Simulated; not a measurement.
# Timings for C3H10OSSi: r²SCAN, CCSD(T) and more

C3H10OSSi (SMILES CC(C)[SiH](O)S) has 16 atoms, and is taken here as neutral and with spin multiplicity 1. A run at the CCSD(T)/def2-SVP level (142 basis functions) needed 23 s, on 4 threads of an Arm Neoverse V1. Every run below took under a minute.

Neighbour distances include: Si–S 2.16 Å, Si–O 1.67 Å, Si–C 1.88 Å, C–C 1.54 Å. Single points, run with an electronic-structure code. Each run used 4 threads of an Arm Neoverse V1.

| Method | Basis | Energy (hartree) | Correlation energy (hartree) | Wall time | Notes |
| --- | --- | --- | --- | --- | --- |
| MP2 | def2-TZVPP (348 functions) | −882.02439 | −1.07573 | 9.3 s | 14 frozen orbitals |
| CCSD(T) | def2-SVP (142 functions) | −881.43057 | −0.95316 | 23 s | 14 frozen orbitals |

No ratio is drawn from the two times, since the runs differ in settings.

Another geometry was used too. Neighbour distances include: Si–S 2.16 Å, Si–O 1.62 Å, Si–C 1.90 Å, C–C 1.53 Å. Single point, computed with an electronic-structure code. Settings: def2-SVP (142 functions); no search from other starts. r²SCAN-D4 took 2.1 s on 4 threads of an Arm Neoverse V1. Result: energy −882.80319 hartree.

The CCSD(T)/def2-SVP run was launched with `dft run input.yaml --threads 4 --pin off --max-ram 7830MiB --events-out events.jsonl --progress --plain --runs-dir runs`.

Each time is the wall time of a single run on a shared host, where other jobs can slow it. The program was a development build of December 2026, and later builds may differ in speed. Unless noted, its times include a search for a lower state from other starts. The results hold for the settings shown, and need not be converged.
